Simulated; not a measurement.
# C2H2LiNaSi at 2 levels of theory: results, times and hardware

C2H2LiNaSi has 7 atoms, and is taken here as neutral and with spin multiplicity 1. A run at the r²SCAN-D4/def2-SVP level (80 basis functions) needed 1.3 s, on 2 threads of an Arm Neoverse V2. Every run below took under ten seconds.

Neighbour distances include: Si–C 1.86 to 1.92 Å, Na–C 2.29 Å, Li–Si 2.52 Å, Na–Li 2.96 Å. Single points, run with an electronic-structure code. Each one ran with 2 threads of an Arm Neoverse V2.
- r²SCAN-D4 (def2-SVP, 80 functions; no search from other starts): 1.3 s; energy −536.25892 hartree
- HF (STO-3G, 35 functions): 0.12 s; energy −528.65948 hartree

No ratio is drawn from the two times, since the runs differ in settings.

The r²SCAN-D4/def2-SVP run was launched with `dft run input.yaml --threads 2 --pin off --max-ram 4350MiB --events-out events.jsonl --progress --plain --runs-dir runs`.

Times are wall-clock times, each measured once on a host shared with other jobs, which makes it rough. The times of the program are those of a development build of December 2026. Unless noted, its times include a search for a lower state from other starts. Results belong to these settings; their convergence is not shown here.
